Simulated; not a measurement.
# Cu2Al: results and run times by method

Cu2Al has 3 atoms, and is taken here as neutral and with spin multiplicity 4, which need not be its ground state. A run at the CCSD(T)/def2-TZVPP level (170 basis functions) needed 8.5 s, on 4 threads of an AMD EPYC 9R45 (Zen 5), building on an earlier run.

Neighbour distances: Cu–Cu 2.44 Å, Cu–Al 2.33 Å. Single points, computed with an electronic-structure code. Settings: unrestricted; no search from other starts. Hardware for each run: 4 threads of an AMD EPYC 9R45 (Zen 5).

| Method | Basis | Energy (hartree) | Correlation energy (hartree) | Wall time | Notes |
| --- | --- | --- | --- | --- | --- |
| PBE-D4 | def2-TZVP (127 functions) | −3522.82760 | – | 0.80 s | started from an earlier run |
| revPBE-D4 | def2-TZVP (127 functions) | −3523.20156 | – | 0.80 s | started from an earlier run |
| r²SCAN-D4 | def2-TZVP (127 functions) | −3523.38404 | – | 2.0 s | started from an earlier run |
| HF | STO-3G (45 functions) | −3479.90269 | – | 1.1 s |  |
| BHLYP-D4 | def2-TZVP (127 functions) | −3523.29739 | – | 1.4 s | started from an earlier run |
| r²SCAN0-D4 | def2-TZVP (127 functions) | −3523.26501 | – | 2.1 s | started from an earlier run |
| r²SCANh-D4 | def2-TZVP (127 functions) | −3523.33483 | – | 2.1 s | started from an earlier run |
| PBE-QIDH | def2-TZVP (127 functions) | −3522.15652 | – | 1.9 s | 23 frozen orbitals; started from an earlier run |
| MP2 | def2-TZVP (127 functions) | −3520.64486 | −0.90958 | 1.1 s | 23 frozen orbitals; started from an earlier run |
| RPA@PBE | def2-TZVP (127 functions) | −3520.79831 | −1.17877 | 1.1 s | 23 frozen orbitals; started from an earlier run |
| CCSD(T) | def2-TZVPP (170 functions) | −3520.72989 | −0.99301 | 8.5 s | 23 frozen orbitals; started from an earlier run |

No ratio to PBE-D4/def2-TZVP is drawn for the higher levels, because of different settings or a start from an earlier run. ⟨S²⟩ of the unrestricted determinant reaches 6.14, against 3.75 for a pure spin state.

The CCSD(T)/def2-TZVPP run was launched with `dft run in.yaml --threads 4 --pin off --events-out ev --progress --plain --max-ram 3916MiB`.

Times are wall-clock times, each measured once on a shared host, where other jobs can slow it. The program was a development build of December 2026, and later builds may differ in speed. Results belong to these settings; their convergence is not shown here.
